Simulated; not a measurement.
# How long does PBE0 take for C6H20O2Si3?

C6H20O2Si3 has 31 atoms, and is taken here with a charge of −1 and with spin multiplicity 2. A run at the PBE0-D4/def2-SVP level (266 basis functions) finished in 36 s, on 4 threads of an Arm Neoverse V1. Every run below took under ten minutes.

Neighbour distances: Si–O 1.65 to 1.68 Å, Si–C 1.86 to 1.88 Å, Si–H 1.49 to 1.50 Å, C–H 1.10 Å. Single points, computed with an electronic-structure code. Settings: def2-SVP (266 functions); unrestricted; no search from other starts. Each one ran with 4 threads of an Arm Neoverse V1.

| Method | Energy (hartree) | Wall time | Notes |
| --- | --- | --- | --- |
| PBE-D4 | −1258.27805 | 15 s | started from an earlier run |
| HF | −1254.94133 | 23 s | started from an earlier run |
| PBE0-D4 | −1258.41583 | 36 s |  |

No ratio to PBE-D4 is drawn for PBE0-D4, since the runs differ in settings. The highest filled level lies above zero in at least one run, where the extra charge is then held only by the finite basis.

The starting geometry is the same as above. Geometry optimisation, computed with an electronic-structure code. Settings: def2-SVP (266 functions); unrestricted; no search from other starts. r²SCAN-D4 took 6.9 min on 4 threads of an Arm Neoverse V1. Result: energy −1258.95625 hartree.

The highest filled level lies above zero in at least one run, where the extra charge is then held only by the finite basis.

The PBE0-D4 run was launched with `dft run in.yaml --threads 4 --pin off --events-out ev --progress --plain --max-ram 6963MiB`.

Each time is the wall time of a single run on a host shared with other jobs, which makes it rough. The program was a development build of December 2026, and later builds may differ in speed. The results hold for the settings shown, and need not be converged.
